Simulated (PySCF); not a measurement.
# Timings for LrF2: BLYP and B3LYP

LrF2 has 3 atoms, and is taken here with a charge of +1 and with spin multiplicity 1. A run at the B3LYP level (115 basis functions) took 5.5 s in PySCF, on 2 threads of an Arm Neoverse V1, building on an earlier run. Every run below took under ten seconds.

Neighbour distances: Lr–F 1.93 Å. Single points with forces, computed with PySCF 2.14.0. Settings: Lr Stuttgart RSC 1997 with ECP60, F def2-SVP (115 functions); density fitting; started from an earlier run. Each run used 2 threads of an Arm Neoverse V1.

| Method | Energy (hartree) | HOMO–LUMO gap (eV) | Wall time |
| --- | --- | --- | --- |
| BLYP | −1208.33219 | 4.19 | 7.2 s |
| B3LYP | −1208.11773 | 6.40 | 5.5 s |

No ratio is drawn from the two times, because of a start from an earlier run.

The B3LYP run was launched with `OMP_NUM_THREADS=2 python run.py`.

Each time is the wall time of a single run on a host shared with other jobs, which makes it rough. The results hold for the settings shown, and need not be converged.
